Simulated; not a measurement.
Timings for GeH3BrClF: PBE and B3LYP

GeH3BrClF has 7 atoms, and is taken here as neutral and with spin multiplicity 1. A geometry optimisation at the B3LYP/def2-SVP level (111 basis functions) took 27 s, on 4 threads of an Intel Xeon Platinum 8488C (Sapphire Rapids). Every run below took under a minute.

Neighbour distances at the start: Ge–Cl 2.21 Å, Ge–F 1.74 Å, Br–H 1.50 Å, Ge–H 1.53 Å. No bond of normal length joins GeH2ClF and HBr, which come within 2.57 Å. Geometry optimisation, computed with an electronic-structure code. Settings: def2-SVP (111 functions). B3LYP took 27 s on 4 threads of an Intel Xeon Platinum 8488C (Sapphire Rapids). Result: energy −5212.36661 hartree, dipole 2.62 D.

Neighbour distances at the start: Ge–Cl 2.17 Å, Ge–F 1.75 Å, Br–H 1.51 Å, Ge–H 1.54 to 1.55 Å. No bond of normal length joins GeH2ClF and HBr, which come within 1.86 Å. Geometry optimisation, computed with an electronic-structure code. Settings: def2-SVP (111 functions). PBE-D4 took 23 s on 4 threads of an Arm Neoverse V2. Result: energy −5211.29182 hartree, dipole 1.07 D.

The B3LYP run was launched with:
    dft run input.yaml --threads 4 --pin off --max-ram 5120MiB --backend cpu --events-out ev --progress --plain --runs-dir out

Times are wall-clock times, each measured once on a host shared with other jobs, which makes it rough. The times of the program are those of a development build of December 2026. Unless noted, its times include a search for a lower state from other starts. Results belong to these settings; their convergence is not shown here.
